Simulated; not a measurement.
# GeSiNH5ClF at 11 levels of theory: results, times and hardware

GeSiNH5ClF (SMILES [NH2][GeH]([F])[SiH2]Cl) has 10 atoms, and is taken here as neutral and with spin multiplicity 1. A run at the CCSD(T)/def2-TZVPP level (264 basis functions) finished in 8.9 min, on 4 threads of an Arm Neoverse N1.

Neighbour distances include: Ge–Si 2.39 Å, Ge–F 1.76 Å, Ge–N 1.81 Å, Si–Cl 2.06 Å. Single points, computed with an electronic-structure code. Each one ran with 4 threads of an Arm Neoverse N1.

| Method | Basis | Energy (hartree) | Correlation energy (hartree) | HOMO–LUMO gap (eV) | Dipole (D) | Wall time | Notes |
| --- | --- | --- | --- | --- | --- | --- | --- |
| LDA | def2-TZVPP (264 functions) | −2977.58595 | – | 4.83 | – | 2.4 s |  |
| BLYP-D4 | def2-TZVPP (264 functions) | −2984.53811 | – | 4.91 | – | 4.0 s |  |
| B97M-V | def2-TZVPP (264 functions) | −2983.87680 | – | 5.50 | – | 17 s |  |
| r²SCAN-D4 | def2-TZVPP (264 functions) | −2984.36873 | – | 5.50 | 1.61 | 10 s | also forces |
| HSE06-D4 | def2-TZVPP (264 functions) | −2983.79378 | – | 6.43 | – | 8.5 s |  |
| PBE0-D4 | def2-TZVPP (264 functions) | −2983.81502 | – | 7.21 | – | 8.0 s |  |
| r²SCANh-D4 | def2-TZVPP (264 functions) | −2984.34938 | – | 6.34 | – | 13 s |  |
| B2PLYP | def2-TZVPP (264 functions) | −2983.78764 | – | – | – | 13 s | 21 frozen orbitals |
| MP2 | def2-QZVPP (493 functions) | −2982.24160 | −1.36254 | – | – | 47 s | 21 frozen orbitals |
| RPA@PBE | def2-TZVPP (264 functions) | −2982.37655 | −1.65297 | – | – | 11 s | 21 frozen orbitals |
| CCSD(T) | def2-TZVPP (264 functions) | −2981.91691 | −1.10933 | – | – | 8.9 min | 21 frozen orbitals |

At the same numerical settings on the same kind of machine, B2PLYP/def2-TZVPP took about 5.3 times as long as LDA/def2-TZVPP, RPA@PBE/def2-TZVPP about 4.5 times and CCSD(T)/def2-TZVPP about 230 times. No ratio to LDA/def2-TZVPP is drawn for r²SCAN-D4/def2-TZVPP or MP2/def2-QZVPP, since the runs differ in settings.

The CCSD(T)/def2-TZVPP run was launched with `dft run in.yaml --threads 4 --pin off --events-out ev --progress --plain --max-ram 10444MiB`.

Times are wall-clock times, each measured once on a host shared with other jobs, which makes it rough. The times of the program are those of a development build of December 2026. Unless noted, its times include a search for a lower state from other starts. The results hold for the settings shown, and need not be converged.
